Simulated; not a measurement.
# How long does CCSD(T) take for CH6BFOSi?

CH6BFOSi (SMILES FBOC[SiH3]) has 11 atoms, and is taken here as neutral and with spin multiplicity 1. A run at the CCSD(T)/def2-TZVPP level (250 basis functions) took 3.0 min, on 4 threads of an Arm Neoverse V1. Every run below took under five minutes.

Neighbour distances include: Si–C 1.89 Å, B–F 1.33 Å, C–O 1.43 Å, B–O 1.34 Å. Single points, computed with an electronic-structure code. Hardware for each run: 4 threads of an Arm Neoverse V1.

| Method | Basis | Energy (hartree) | Correlation energy (hartree) | HOMO–LUMO gap (eV) | Dipole (D) | Wall time | Notes |
| --- | --- | --- | --- | --- | --- | --- | --- |
| PBE-D4 | def2-TZVPP (250 functions) | −530.89730 | – | 6.49 | 1.31 | 2.5 s | also forces |
| r²SCAN-D4 | def2-TZVPP (250 functions) | −531.17498 | – | 7.17 | 1.30 | 4.7 s | also forces |
| PBE0-D4 | def2-TZVPP (250 functions) | −530.94068 | – | 8.80 | – | 3.0 s |  |
| ωB97M-V | def2-TZVPP (250 functions) | −531.21411 | – | 12.70 | 1.31 | 12 s | also forces |
| ωB97X-V | def2-TZVPP (250 functions) | −531.20139 | – | 13.19 | – | 8.0 s |  |
| B2PLYP | def2-TZVPP (250 functions) | −531.03747 | – | – | – | 5.5 s | 9 frozen orbitals |
| MP2 | def2-QZVPP (478 functions) | −530.45947 | −0.94971 | – | – | 25 s | 9 frozen orbitals |
| CCSD(T) | def2-TZVPP (250 functions) | −530.44226 | −0.95290 | – | – | 3.0 min | 9 frozen orbitals |

At the same numerical settings on the same kind of machine, r²SCAN-D4/def2-TZVPP took about 1.9 times as long as PBE-D4/def2-TZVPP, and ωB97M-V/def2-TZVPP about 4.6 times. No ratio to PBE-D4/def2-TZVPP is drawn for the other higher levels, since the runs differ in settings.

The CCSD(T)/def2-TZVPP run was launched with `dft run in.yaml --threads 4 --pin off --events-out ev --progress --plain --max-ram 10444MiB`.

Times are wall-clock times, each measured once on a shared host, where other jobs can slow it. The program was a development build of December 2026, and later builds may differ in speed. Unless noted, its times include a search for a lower state from other starts. Results belong to these settings; their convergence is not shown here.
